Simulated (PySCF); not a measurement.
# How long does PBE0 take for C7H12O?

C7H12O (SMILES C1CC(C2COC2)C1) has 20 atoms, and is taken here as neutral and with spin multiplicity 1. An NMR calculation at the PBE0/pcSseg-1 level (196 basis functions) took 30 s in PySCF, on 1 thread of an Arm Neoverse V1.

Neighbour distances: C–O 1.43 Å, C–C 1.51 to 1.54 Å, C–H 1.09 Å. NMR calculations, run with PySCF 2.14.0 (with in-house routines). Settings: pcSseg-1 (196 functions); density fitting. Each run used 1 thread of an Arm Neoverse V1.

| Method | Mean C shielding (ppm) | Mean H shielding (ppm) | HOMO–LUMO gap (eV) | Wall time | Notes |
| --- | --- | --- | --- | --- | --- |
| LDA | 136.3 | 28.17 | 5.76 | 38 s |  |
| PBE0 | 142.4 | 28.78 | 8.35 | 30 s | also field gradients |

No cost ratio is given, since the runs differ in settings.

Each time is the wall time of a single run on a shared host, where other jobs can slow it. Results belong to these settings; their convergence is not shown here.
